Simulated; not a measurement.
# How long does PBE0 take for Ca10H4O12?

Ca10H4O12 has 26 atoms, and is taken here with a charge of −1 and with spin multiplicity 2. A run at the PBE0-D4/def2-TZVP level (756 basis functions) needed 19 s, on one NVIDIA H100 GPU and 2 threads of an AMD EPYC 7R13 (Zen 3). Every run below took under a minute.

Neighbour distances: Ca–Ca 3.16 to 3.59 Å, Ca–O 2.11 to 2.89 Å, O–H 0.97 Å. Single points, computed with an electronic-structure code. Settings: def2-TZVP (756 functions); unrestricted; no search from other starts; density fitting. Each run used one NVIDIA H100 GPU and 2 threads of an AMD EPYC 7R13 (Zen 3).

| Method | Energy (hartree) | Wall time | Notes |
| --- | --- | --- | --- |
| PBE-D4 | −7679.85349 | 11 s | started from an earlier run |
| revPBE-D4 | −7681.65264 | 12 s | started from an earlier run |
| PBE0-D4 | −7680.21736 | 19 s |  |

No ratio to PBE-D4 is drawn for PBE0-D4, since the runs differ in settings. The highest filled level lies above zero in at least one run, where the extra charge is then held only by the finite basis.

The PBE0-D4 run was launched with `dft run in.yaml --threads 2 --pin off --events-out ev --progress --plain --max-ram 32768MiB --backend cuda --devices 0, --max-vram 18GiB`.

Each time is the wall time of a single run on a host shared with other jobs, which makes it rough. Other jobs may have used the GPU too. The program was a development build of December 2026, and later builds may differ in speed. Results belong to these settings; their convergence is not shown here.
